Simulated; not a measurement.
# TaNH4O2ClF: results and run times by method

TaNH4O2ClF has 10 atoms, and is taken here as neutral and with spin multiplicity 1. A geometry optimisation at the B3LYP/def2-SVP level (126 basis functions) finished in 58 s, on 2 threads of an Arm Neoverse V2. Every run below took under five minutes.

Neighbour distances at the start include: Ta–Cl 2.47 Å, Ta–F 1.93 Å, Ta–O 2.02 Å, Ta–N 2.16 Å. Geometry optimisation, computed with an electronic-structure code. Settings: def2-SVP (126 functions); core potential. B3LYP took 58 s on 2 threads of an Arm Neoverse V2. Result: energy −824.60354 hartree, dipole 5.20 D.

Neighbour distances at the start include: Ta–Cl 2.47 Å, Ta–F 1.93 Å, Ta–O 2.02 Å, Ta–N 2.16 Å. Geometry optimisation, run with an electronic-structure code. Settings: def2-SVP (126 functions); core potential. PBE took 68 s on 2 threads of an Arm Neoverse V2. Result: energy −824.10265 hartree, dipole 1.66 D.

The B3LYP run was launched with `dft run input.yaml --threads 2 --pin off --max-ram 3072MiB --backend cpu --events-out ev --progress --plain --runs-dir out`.

Times are wall-clock times, each measured once on a shared host, where other jobs can slow it. The times of the program are those of a development build of December 2026. Unless noted, its times include a search for a lower state from other starts. The results hold for the settings shown, and need not be converged.
